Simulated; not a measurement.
# TcNCl4 at 8 levels of theory: results, times and hardware

TcNCl4 has 6 atoms, and is taken here with a charge of −2 and with spin multiplicity 3, which need not be its ground state. A run at the MP2/def2-TZVPD level (261 basis functions) took 15 s, on 4 threads of an Arm Neoverse V1, building on an earlier run. Every run below took under a minute.

Neighbour distances: Tc–Cl 2.52 to 2.55 Å, Tc–N 1.60 Å. Single points, computed with an electronic-structure code. Settings: def2-TZVPD (261 functions); unrestricted; no search from other starts; core potential; started from an earlier run. Each run used 4 threads of an Arm Neoverse V1.

| Method | Energy (hartree) | Correlation energy (hartree) | Wall time | Notes |
| --- | --- | --- | --- | --- |
| BLYP-D4 | −1976.67771 | – | 9.0 s |  |
| PBE-D4 | −1975.92207 | – | 7.5 s |  |
| r²SCAN-D4 | −1976.58345 | – | 19 s |  |
| HF | −1972.78931 | – | 19 s |  |
| B3LYP-D4 | −1976.78612 | – | 22 s |  |
| HSE06-D4 | −1975.96689 | – | 21 s |  |
| ωB97M-V | −1976.47815 | – | 43 s |  |
| MP2 | −1974.18488 | −1.39556 | 15 s | 21 frozen orbitals |

No ratio to PBE-D4 is drawn for the higher levels, because of a start from an earlier run. The highest filled level lies above zero in at least one run, where the extra charge is then held only by the finite basis. ⟨S²⟩ of the unrestricted determinant reaches 2.93, against 2.00 for a pure spin state.

The MP2 run was launched with `dft run in.yaml --threads 4 --pin off --events-out ev --progress --plain --max-ram 8704MiB`.

Times are wall-clock times, each measured once on a shared host, where other jobs can slow it. The times of the program are those of a development build of December 2026. The results hold for the settings shown, and need not be converged.
